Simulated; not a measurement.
C3H13BHfO4 at 11 levels of theory: results, times and hardware

C3H13BHfO4 has 22 atoms, and is taken here as neutral and with spin multiplicity 1. A run at the CCSD(T)/def2-TZVPP level (486 basis functions) took 5.1 min, on one NVIDIA H100 GPU and 4 threads of an AMD EPYC 7R13 (Zen 3).

Neighbour distances include: Hf–O 1.93 to 2.06 Å, Hf–C 2.71 Å, Hf–B 3.03 Å, B–O 1.62 Å. The geometry need not be a minimum. Single points, run with an electronic-structure code. Settings: core potential. Each run used one NVIDIA H100 GPU and 4 threads of an AMD EPYC 7R13 (Zen 3).

Method     Basis                       Energy (hartree)  Correlation energy (hartree)  HOMO–LUMO gap (eV)  Wall time  Notes
LDA        def2-TZVPP (486 functions)  −492.70874        –                             –                   8.0 s
PBE-D4     def2-TZVPP (486 functions)  −495.90479        –                             –                   8.0 s
B97M-V     def2-TZVPP (486 functions)  −496.34255        –                             –                   10 s
r²SCAN-D4  def2-TZVPP (486 functions)  −496.20206        –                             –                   6.5 s
B3LYP-D4   def2-TZVPP (486 functions)  −496.47024        –                             –                   5.5 s
PBE0-D4    def2-TZVPP (486 functions)  −495.89974        –                             6.97                8.0 s
ωB97M-V    def2-TZVPP (486 functions)  −496.15480        –                             –                   9.0 s
PBE-QIDH   def2-TZVPP (486 functions)  −495.75620        –                             –                   8.0 s      8 frozen orbitals
MP2        def2-QZVPP (927 functions)  −495.43064        −2.13208                      –                   12 s       8 frozen orbitals
RPA@PBE    def2-TZVPP (486 functions)  −496.24115        −3.08067                      –                   9.0 s      8 frozen orbitals
CCSD(T)    def2-TZVPP (486 functions)  −495.36365        −2.08664                      –                   5.1 min    8 frozen orbitals

No ratio to PBE-D4/def2-TZVPP is drawn for the higher levels, because of different settings or a GPU on a shared host.

The CCSD(T)/def2-TZVPP run was launched with:
    dft run in.yaml --threads 4 --pin off --events-out ev --progress --plain --max-ram 66560MiB --backend cuda --devices 0, --max-vram 37GiB

Each time is the wall time of a single run on a host shared with other jobs, which makes it rough. Other jobs may have used the GPU too. The program was a development build of December 2026, and later builds may differ in speed. Unless noted, its times include a search for a lower state from other starts. Results belong to these settings; their convergence is not shown here.
